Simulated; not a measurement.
# How long does r²SCAN take for C4H7F2NO?

C4H7F2NO (SMILES C=NC(C)OC(F)F) has 15 atoms, and is taken here as neutral and with spin multiplicity 1. A run at the r²SCAN-D4/def2-SVP level (147 basis functions) finished in 2.1 s, on 4 threads of an Arm Neoverse V1.

Neighbour distances include: C–F 1.34 to 1.36 Å, C–O 1.34 to 1.44 Å, C–N 1.25 to 1.42 Å, C–C 1.53 Å. Single points, run with an electronic-structure code. Hardware for each run: 4 threads of an Arm Neoverse V1.

| Method | Basis | Energy (hartree) | Wall time | Notes |
| --- | --- | --- | --- | --- |
| r²SCAN-D4 | def2-SVP (147 functions) | −485.66356 | 2.1 s | no search from other starts |
| HF | STO-3G (47 functions) | −477.31670 | 0.24 s |  |

No ratio is drawn from the two times, since the runs differ in settings.

The r²SCAN-D4/def2-SVP run was launched with `dft run input.yaml --threads 4 --pin off --max-ram 7830MiB --events-out events.jsonl --progress --plain --runs-dir runs`.

Times are wall-clock times, each measured once on a shared host, where other jobs can slow it. The times of the program are those of a development build of December 2026. Unless noted, its times include a search for a lower state from other starts. The results hold for the settings shown, and need not be converged.
